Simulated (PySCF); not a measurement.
# C13H11BrN2: results and run times by method

C13H11BrN2 (SMILES Brc1ccc(C=NNc2ccccc2)cc1) has 27 atoms, and is taken here as neutral and with spin multiplicity 1. An NMR calculation at the B3LYP/pcSseg-1 level (351 basis functions) finished in 6.9 min in PySCF, on 1 thread of an Intel Xeon Platinum 8259CL (Cascade Lake). Every run below took under ten minutes.

Neighbour distances include: C–Br 1.91 Å, N–N 1.32 Å, C–N 1.28 to 1.38 Å, C–C 1.38 to 1.44 Å. NMR calculations, run with PySCF 2.14.0 (with in-house routines). Settings: pcSseg-1 (351 functions); density fitting. Each run used 1 thread of an Intel Xeon Platinum 8259CL (Cascade Lake).
- PBE: 9.5 min; mean C shielding 51.4 ppm, mean H shielding 24.23 ppm, HOMO–LUMO gap 2.57 eV
- B3LYP: 6.9 min; mean C shielding 47.7 ppm, mean H shielding 24.41 ppm, HOMO–LUMO gap 3.85 eV
- PBE0: 5.7 min; mean C shielding 53.5 ppm, mean H shielding 24.15 ppm, HOMO–LUMO gap 4.19 eV

No ratio to PBE is drawn for B3LYP or PBE0, because of possibly different loads on the hosts. A busy host probably lengthened the runs of PBE, B3LYP and PBE0.

Times are wall-clock times, each measured once on a shared host, where other jobs can slow it. The results hold for the settings shown, and need not be converged.
